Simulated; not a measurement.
C3H5BrN2Si: results and run times by method

C3H5BrN2Si (SMILES [SiH3]c1cc(Br)n[nH]1) has 12 atoms, and is taken here as neutral and with spin multiplicity 1. A run at the r²SCAN-D4/def2-SVP level (145 basis functions) took 11 s, on 2 threads of an AMD EPYC (Zen 3). Every run below took under a minute.

Neighbour distances include: C–Br 1.87 Å, Si–C 1.88 Å, N–N 1.33 Å, C–N 1.32 to 1.35 Å. Single points, run with an electronic-structure code. Hardware for each run: 2 threads of an AMD EPYC (Zen 3).

Method     Basis                     Energy (hartree)  HOMO–LUMO gap (eV)  Wall time  Notes
r²SCAN-D4  def2-SVP (145 functions)  −3089.72363       5.16                11 s       no search from other starts
HF         STO-3G (57 functions)     −3052.85822       –                   2.2 s

No cost ratio is given, since the runs differ in settings.

The r²SCAN-D4/def2-SVP run was launched with:
    dft run input.yaml --threads 2 --pin off --max-ram 5220MiB --events-out events.jsonl --progress --plain --runs-dir runs

Times are wall-clock times, each measured once on a shared host, where other jobs can slow it. The times of the program are those of a development build of December 2026. Unless noted, its times include a search for a lower state from other starts. The results hold for the settings shown, and need not be converged.
